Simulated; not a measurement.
The cost of calculations on NbB63N64

The system is a supercell of composition NbB63N64 with a charge of +1 per cell. A run at the HSE06 level (128 atoms, 1×1×1 shifted k mesh) took 63 s, on one NVIDIA H100 GPU and 4 threads of an AMD EPYC 7R13 (Zen 3), building on an earlier run.

Cell: 128 atoms, edges of 9.953, 9.953 and 12.991 Å, angles of 90°, 90° and 120°, 8.71 Å³ per atom. Single points with forces, run with an electronic-structure code. Settings: a 1×1×1 shifted k mesh; spin-polarised; total moment held. Each run used one NVIDIA H100 GPU and 4 threads of an AMD EPYC 7R13 (Zen 3).

Method  Basis                         Gap (eV)  Largest force (eV/Å)  Net moment (μB)  Wall time  Notes
PBE     PAW (an earlier set), 420 eV  0.26      0.030                 1.00             4.1 s      started from an earlier run
r²SCAN  PAW (an earlier set), 500 eV  0.64      0.302                 1.00             5.8 s
HSE06   PAW (an earlier set), 420 eV  1.66      0.830                 1.00             63 s       started from an earlier run; also populations, field gradients and analysis of states

No ratio to PBE is drawn for r²SCAN or HSE06, since the runs differ in settings. The gap is 1.40 eV wider with HSE06 than with PBE.

Each time is the wall time of a single run on a shared host, where other jobs can slow it. Other jobs may have used the GPU too. The program was a development build of December 2026, and later builds may differ in speed. With spin, its times can include a search for a lower state. Gaps lie between the cell's highest filled and lowest empty level on the k mesh. The 1×1×1 mesh is coarse, and a denser one would cost more. Results belong to these settings; their convergence is not shown here.
